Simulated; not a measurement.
# The cost of calculations on C2H6ClNSn

C2H6ClNSn (SMILES C[N](C)[Sn][Cl]) has 11 atoms, and is taken here as neutral and with spin multiplicity 1. A run at the CCSD(T)/def2-TZVPP level (269 basis functions) needed 4.6 min, on 4 threads of an Arm Neoverse V2. Every run below took under five minutes.

Neighbour distances: Sn–Cl 2.39 Å, Sn–N 2.02 Å, C–N 1.44 Å, C–H 1.09 to 1.10 Å. Single points, computed with an electronic-structure code. Settings: core potential. Each one ran with 4 threads of an Arm Neoverse V2.

| Method | Basis | Energy (hartree) | Correlation energy (hartree) | HOMO–LUMO gap (eV) | Dipole (D) | Wall time | Notes |
| --- | --- | --- | --- | --- | --- | --- | --- |
| LDA | def2-TZVPP (269 functions) | −806.18976 | – | 2.76 | – | 1.4 s |  |
| BLYP-D4 | def2-TZVPP (269 functions) | −809.11919 | – | 2.77 | – | 2.2 s |  |
| B97M-V | def2-TZVPP (269 functions) | −809.08141 | – | 3.08 | – | 11 s |  |
| r²SCAN-D4 | def2-TZVPP (269 functions) | −809.18159 | – | 3.08 | 3.24 | 5.5 s | also forces |
| HSE06-D4 | def2-TZVPP (269 functions) | −808.89162 | – | 3.81 | – | 3.4 s |  |
| PBE0-D4 | def2-TZVPP (269 functions) | −808.90904 | – | 4.56 | – | 3.4 s |  |
| r²SCANh-D4 | def2-TZVPP (269 functions) | −809.16135 | – | 3.74 | – | 5.5 s |  |
| PBE-QIDH | def2-TZVPP (269 functions) | −808.59947 | – | – | – | 6.5 s | 12 frozen orbitals |
| MP2 | def2-QZVPP (503 functions) | −808.00970 | −1.33684 | – | – | 23 s | 12 frozen orbitals |
| RPA@PBE | def2-TZVPP (269 functions) | −808.25399 | −1.66832 | – | – | 7.5 s | 12 frozen orbitals |
| CCSD(T) | def2-TZVPP (269 functions) | −807.79384 | −1.14246 | – | – | 4.6 min | 12 frozen orbitals |

On like hardware and at like settings, PBE-QIDH/def2-TZVPP took about 4.7 times as long as LDA/def2-TZVPP, RPA@PBE/def2-TZVPP about 5.4 times and CCSD(T)/def2-TZVPP about 200 times. No ratio to LDA/def2-TZVPP is drawn for r²SCAN-D4/def2-TZVPP or MP2/def2-QZVPP, since the runs differ in settings.

The CCSD(T)/def2-TZVPP run was launched with `dft run in.yaml --threads 4 --pin off --events-out ev --progress --plain --max-ram 10444MiB`.

Each time is the wall time of a single run on a host shared with other jobs, which makes it rough. The times of the program are those of a development build of December 2026. Unless noted, its times include a search for a lower state from other starts. The results hold for the settings shown, and need not be converged.
